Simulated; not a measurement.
# CH2CaMgSi at 2 levels of theory: results, times and hardware

CH2CaMgSi (SMILES C=[Si]1[Mg][Ca]1) has 6 atoms, and is taken here as neutral and with spin multiplicity 1. A run at the r²SCAN-D4/def2-SVP level (84 basis functions) finished in 2.8 s, on 1 thread of an Intel Xeon Platinum 8375C (Ice Lake).

Neighbour distances include: Ca–Si 2.71 Å, Ca–Mg 3.15 Å, Mg–Si 2.79 Å, Si–C 1.79 Å. Single points, computed with an electronic-structure code. Hardware for each run: 1 thread of an Intel Xeon Platinum 8375C (Ice Lake).

| Method | Basis | Energy (hartree) | Wall time | Notes |
| --- | --- | --- | --- | --- |
| r²SCAN-D4 | def2-SVP (84 functions) | −1205.97998 | 2.8 s | no search from other starts |
| HF | STO-3G (38 functions) | −1191.04979 | 0.50 s |  |

No cost ratio is given, since the runs differ in settings.

The r²SCAN-D4/def2-SVP run was launched with `dft run input.yaml --threads 1 --pin off --max-ram 2610MiB --events-out events.jsonl --progress --plain --runs-dir runs`.

Each time is the wall time of a single run on a shared host, where other jobs can slow it. The times of the program are those of a development build of December 2026. Unless noted, its times include a search for a lower state from other starts. The results hold for the settings shown, and need not be converged.
